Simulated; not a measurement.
# The cost of calculations on C2H2KS

C2H2KS has 6 atoms, and is taken here with a charge of +1 and with spin multiplicity 1. A run at the r²SCAN-D4/def2-SVP level (80 basis functions) finished in 1.3 s, on 2 threads of an Arm Neoverse V2.

Neighbour distances include: K–S 3.79 Å, C–S 1.70 Å, C–C 1.20 Å, S–H 1.34 Å. Single points, computed with an electronic-structure code. Each one ran with 2 threads of an Arm Neoverse V2.

| Method | Basis | Energy (hartree) | Wall time | Notes |
| --- | --- | --- | --- | --- |
| r²SCAN-D4 | def2-SVP (80 functions) | −1074.91490 | 1.3 s | no search from other starts |
| HF | STO-3G (34 functions) | −1062.06725 | 0.10 s |  |

No cost ratio is given, since the runs differ in settings.

The r²SCAN-D4/def2-SVP run was launched with `dft run input.yaml --threads 2 --pin off --max-ram 4350MiB --events-out events.jsonl --progress --plain --runs-dir runs`.

Times are wall-clock times, each measured once on a shared host, where other jobs can slow it. The times of the program are those of a development build of December 2026. Unless noted, its times include a search for a lower state from other starts. The results hold for the settings shown, and need not be converged.
